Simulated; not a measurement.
CrO2: results and run times by method

The system is a crystal of composition CrO2. A run at the r²SCAN level (3 atoms, 14×14×6 k mesh) finished in 22 s, on 2 threads of an Arm Neoverse V1. Every run below took under a minute.

Cell: 3 atoms, space group P-3m1, edges of 2.893, 2.893 and 5.365 Å, angles of 90°, 90° and 120°, 12.96 Å³ per atom. Single points with forces and stress, run with an electronic-structure code. Settings: a 14×14×6 k mesh. Each one ran with 2 threads of an Arm Neoverse V1.

Method  Basis        Gap (eV)  Pressure (GPa)  Largest force (eV/Å)  Net moment (μB)  Wall time  Notes
PBE     PAW, 420 eV  none      −4.1            0.337                 –                2.8 s      no spin polarisation
r²SCAN  PAW, 500 eV  none      −3.7            0.336                 2.00             22 s       spin-polarised; also populations and fields on a grid

No ratio is drawn from the two times, since the runs differ in settings.

The r²SCAN run was launched with:
    dft run input.yaml --threads 2 --pin off --max-ram 2662MiB --backend cpu --events-out ev --progress --plain --runs-dir out

Times are wall-clock times, each measured once on a shared host, where other jobs can slow it. The times of the program are those of a development build of December 2026. With spin, its times can include a search for a lower state. The results hold for the settings shown, and need not be converged.
